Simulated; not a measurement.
# What PBE and HSE06 cost for ScTlS2

The system is a crystal of composition ScTlS2. A run at the HSE06 level (4 atoms, 4×4×4 k mesh) needed 34 s, on 2 threads of an Arm Neoverse V2. Every run below took under a minute.

Cell: 4 atoms, space group P4/mmm, edges of 3.985, 3.985 and 5.565 Å, angles of 90°, 22.09 Å³ per atom. Single points with forces and stress, computed with an electronic-structure code. Settings: no spin polarisation.

| Method | Basis | k mesh | Gap (eV) | Pressure (GPa) | Wall time | Hardware | Notes |
| --- | --- | --- | --- | --- | --- | --- | --- |
| PBE | PAW, 420 eV | 4×4×4 | none | 1.0 | 0.81 s | 4 threads, Arm Neoverse V1 |  |
| r²SCAN | PAW, 500 eV | 6×6×6 | none | 0.1 | 6.8 s | 2 threads, Arm Neoverse V2 | also bands on a path and fields on a grid |
| HSE06 | PAW, 420 eV | 4×4×4 | none | −0.1 | 34 s | 2 threads, Arm Neoverse V2 |  |

No ratio to PBE is drawn for r²SCAN or HSE06, since the runs differ in hardware or settings.

Starting cell: 4 atoms, space group P4/mmm, edges of 4.003, 4.003 and 5.593 Å, angles of 90°, 22.41 Å³ per atom. Relaxation of cell and atoms, run with an electronic-structure code. Settings: plane waves to 500 eV with PAW; a 6×6×4 k mesh; no spin polarisation. r²SCAN took 17 s on 2 threads of an Arm Neoverse V2. Result: relaxed volume 22.09 Å³/atom, no gap.

The HSE06 run was launched with `dft run input.yaml --threads 2 --pin off --max-ram 2211MiB --backend cpu --events-out ev --progress --plain --runs-dir out`.

Each time is the wall time of a single run on a shared host, where other jobs can slow it. The times of the program are those of a development build of December 2026. The results hold for the settings shown, and need not be converged.
